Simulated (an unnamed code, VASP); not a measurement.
# NiSb: results and run times by method

The system is a crystal of composition NiSb. A run at the HSE06 level (4 atoms, 6×6×4 k mesh) needed 33 s in the unnamed code, on 4 threads of an Arm Neoverse V2.

Cell: 4 atoms, space group P6_3/mmc, edges of 3.916, 3.916 and 5.071 Å, angles of 90°, 90° and 120°, 16.83 Å³ per atom. Single points with forces and stress, computed with the unnamed code. Settings: no spin polarisation.
- PBEsol (plane waves to 420 eV with PAW (an earlier set); 6×6×4 mesh): 1.7 s on 2 threads of an Intel Xeon at 2.3 GHz; no gap, pressure 0.2 GPa
- r²SCAN (plane waves to 500 eV with PAW (an earlier set); 12×12×8 mesh): 9.5 s on 2 threads of an Intel Xeon 6975P-C (Granite Rapids); no gap, pressure 2.4 GPa
- HSE06 (plane waves to 420 eV with PAW (an earlier set); 6×6×4 mesh): 33 s on 4 threads of an Arm Neoverse V2; no gap, pressure 0.6 GPa

No ratio to PBEsol is drawn for r²SCAN or HSE06, since the runs differ in hardware or settings.

Starting cell: 4 atoms, space group P6_3/mmc, edges of 3.930, 3.930 and 5.116 Å, angles of 90°, 90° and 120°, 17.11 Å³ per atom. Relaxations of cell and atoms, run with VASP 6.6.1. Settings: a 12×12×8 k mesh.
- PBE (plane waves to 600 eV with PAW (Ni, Sb); spin-polarised; also populations): relaxed volume 17.62 Å³/atom, no gap
- r²SCAN (plane waves to 660 eV with PAW (Ni, Sb); no spin polarisation): relaxed volume 17.12 Å³/atom, no gap

No cost ratio is given, since the runs differ in hardware and settings.

The HSE06 run was launched with `dft run input.yaml --threads 4 --pin off --max-ram 10240MiB --backend cpu --events-out ev --progress --plain --runs-dir out`.

Each time is the wall time of a single run on a shared host, where other jobs can slow it. The times of the unnamed code are those of a development build of December 2026. The results hold for the settings shown, and need not be converged.
